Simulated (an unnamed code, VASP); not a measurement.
Cd2SbAs3 at 2 levels of theory: results, times and hardware

The system is a crystal of composition Cd2SbAs3. A relaxation of cell and atoms at the r²SCAN+rVV10 level (6 atoms, 6×6×6 k mesh) needed 3.3 h in VASP, with 1 MPI rank on an Intel Xeon.

Starting cell: 6 atoms, space group Imm2, edges of 7.396 Å, angles of 145.9°, 60.4° and 131.7°, 27.95 Å³ per atom. Relaxation of cell and atoms, run with VASP 6.6.1. Settings: plane waves to 550 eV with PAW (As, Cd, Sb); a 6×6×6 k mesh; no spin polarisation. r²SCAN+rVV10 took 3.3 h with 1 MPI rank on an Intel Xeon. Result: relaxed volume 28.25 Å³/atom, no gap.

The time of r²SCAN+rVV10 includes a first relaxation with PBE, which took 29 min.

Starting cell: 6 atoms, space group Imm2, edges of 7.207 Å, angles of 146.1°, 60.4° and 131.6°, 25.77 Å³ per atom. Relaxation of cell and atoms, computed with the unnamed code. Further output: fields on a grid. Settings: plane waves to 420 eV with PAW; a 6×6×6 k mesh; no spin polarisation; PBEsol. Result: relaxed volume 27.95 Å³/atom, no gap.

Each step of the r²SCAN+rVV10 run was launched with:
    mpirun -np 1 vasp_std > vasp.out

Each time is the wall time of a single run on a shared host, where other jobs can slow it. Results belong to these settings; their convergence is not shown here.
